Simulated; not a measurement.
# C3H5S: results and run times by method

C3H5S has 9 atoms, and is taken here with a charge of +1 and with spin multiplicity 1. A run at the CCSD(T)/def2-TZVPP level (205 basis functions) needed 61 s, on 2 threads of an Arm Neoverse V1. Every run below took under five minutes.

Neighbour distances: C–S 1.58 to 1.81 Å, C–C 1.29 Å, C–H 1.09 Å. Single points, computed with an electronic-structure code. Settings: def2-TZVPP (205 functions). Hardware for each run: 2 threads of an Arm Neoverse V1.
- PBE-D4: 1.9 s; energy −514.91483 hartree
- r²SCAN-D4: 4.2 s; energy −515.13846 hartree
- B3LYP-D4: 2.4 s; energy −515.26833 hartree
- PBE0-D4: 2.8 s; energy −514.95387 hartree, HOMO–LUMO gap 6.13 eV
- ωB97M-V: 8.5 s; energy −515.15221 hartree
- CCSD(T) (8 frozen orbitals): 61 s; energy −514.49733 hartree, correlation energy −0.71444 hartree

On like hardware and at like settings, r²SCAN-D4 took about 2.1 times as long as PBE-D4, ωB97M-V about 4.4 times and CCSD(T) about 31 times.

The CCSD(T) run was launched with `dft run in.yaml --threads 2 --pin off --events-out ev --progress --plain --max-ram 4352MiB`.

Times are wall-clock times, each measured once on a host shared with other jobs, which makes it rough. The program was a development build of December 2026, and later builds may differ in speed. Unless noted, its times include a search for a lower state from other starts. Results belong to these settings; their convergence is not shown here.
